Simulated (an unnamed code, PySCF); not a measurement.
The cost of calculations on C3H3FN2S

C3H3FN2S (SMILES Cc1nsc(F)n1) has 10 atoms, and is taken here as neutral and with spin multiplicity 1. A run at the CCSD(T)/def2-SVP level (117 basis functions) took 17 s in the unnamed code, on 2 threads of an Intel Xeon at 2.7 GHz.

Neighbour distances include: N–S 1.68 Å, C–S 1.74 Å, C–F 1.31 Å, C–N 1.29 to 1.38 Å. Single points, computed with the unnamed code. Hardware for each run: 2 threads of an Intel Xeon at 2.7 GHz.

Method   Basis                       Energy (hartree)  Correlation energy (hartree)  Wall time  Notes
MP2      def2-TZVPP (270 functions)  −722.63103        −1.29101                      9.0 s      11 frozen orbitals
CCSD(T)  def2-SVP (117 functions)    −721.91122        −1.10210                      17 s       11 frozen orbitals

No cost ratio is given, since the runs differ in settings.

Another geometry was used too. Neighbour distances include: N–S 1.63 Å, C–S 1.75 Å, C–F 1.31 Å, C–N 1.28 to 1.36 Å. TDDFT calculation with polarisability and fields on a grid, run with PySCF 2.14.0 (with in-house routines). Settings: def2-SVPD (174 functions); density fitting; PBE0 (6 singlets and 2 triplets). Result: lowest singlet excitation 5.53 eV, HOMO–LUMO gap 6.62 eV.

Neighbour distances include: N–S 1.63 Å, C–S 1.75 Å, C–F 1.31 Å, C–N 1.28 to 1.36 Å. Single point, run with the unnamed code. Settings: def2-SVP (117 functions); no search from other starts. r²SCAN-D4 took 1.8 s on 2 threads of an Intel Xeon at 2.7 GHz. Result: energy −723.08741 hartree.

The CCSD(T)/def2-SVP run was launched with:
    dft run input.yaml --threads 2 --pin off --max-ram 4350MiB --events-out events.jsonl --progress --plain --runs-dir runs

Each time is the wall time of a single run on a shared host, where other jobs can slow it. The unnamed code was a development build of December 2026, and later builds may differ in speed. Unless noted, its times include a search for a lower state from other starts. Results belong to these settings; their convergence is not shown here.
